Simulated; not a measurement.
# What HF and r²SCAN cost for C3H3N

C3H3N (SMILES [CH-]=[N+]=C=C) has 7 atoms, and is taken here as neutral and with spin multiplicity 1. A run at the r²SCAN-D4/def2-SVP level (71 basis functions) took 3.0 s, on 1 thread of an AMD EPYC (Zen 3). Every run below took under ten seconds.

Neighbour distances: C–N 1.22 to 1.23 Å, C–C 1.30 Å, C–H 1.08 Å. Single points, run with an electronic-structure code. Hardware for each run: 1 thread of an AMD EPYC (Zen 3).
- r²SCAN-D4 (def2-SVP, 71 functions; no search from other starts): 3.0 s; energy −170.49945 hartree
- HF (STO-3G, 23 functions): 0.55 s; energy −167.46579 hartree

No ratio is drawn from the two times, since the runs differ in settings.

The r²SCAN-D4/def2-SVP run was launched with `dft run input.yaml --threads 1 --pin off --max-ram 2610MiB --events-out events.jsonl --progress --plain --runs-dir runs`.

Each time is the wall time of a single run on a shared host, where other jobs can slow it. The program was a development build of December 2026, and later builds may differ in speed. Unless noted, its times include a search for a lower state from other starts. Results belong to these settings; their convergence is not shown here.
